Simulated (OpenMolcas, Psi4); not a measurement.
# BSiH5F at 5 levels of theory: results, times and hardware

BSiH5F (SMILES F[BH2-][SiH3]) has 8 atoms, and is taken here with a charge of −1 and with spin multiplicity 1. A run at the CCSD(T)/6-311+G** level (104 basis functions) finished in 56 s in Psi4, on 1 thread of an AMD EPYC 7R13 (Zen 3).

Neighbour distances: B–Si 1.98 Å, B–F 1.46 Å, Si–H 1.49 to 1.50 Å, B–H 1.23 Å. Single points, run with Psi4 1.11. Settings: 6-311+G** (104 functions).

| Method | Energy (hartree) | Correlation energy (hartree) | HOMO–LUMO gap (eV) | Wall time | Hardware | Notes |
| --- | --- | --- | --- | --- | --- | --- |
| PBE | −417.00942 | – | 4.13 | 32 s | 1 thread, AMD EPYC 7R13 (Zen 3) | also forces |
| TPSS | −417.35679 | – | 4.33 | 43 s | 1 thread, Intel Xeon Platinum 8488C (Sapphire Rapids) |  |
| CCSD(T) | −416.54205 | −0.49384 | – | 56 s | 1 thread, AMD EPYC 7R13 (Zen 3) | 7 frozen orbitals |

No ratio to PBE is drawn for TPSS or CCSD(T), since the runs differ in hardware or settings.

The geometry is the same as above. Single points with forces, computed with OpenMolcas 26.06. Settings: def2-SVP (71 functions). Each one ran with 1 thread of an Intel Xeon 6975P-C (Granite Rapids).

| Method | Energy (hartree) | HOMO–LUMO gap (eV) |
| --- | --- | --- |
| HF | −415.81060 | 14.37 |
| PBE0 | −416.80482 | 7.90 |

The CCSD(T)/6-311+G** run was launched with `psi4 -i job.in -o job.out -n 1`.

Each time is the wall time of a single run on a shared host, where other jobs can slow it. Results belong to these settings; their convergence is not shown here.
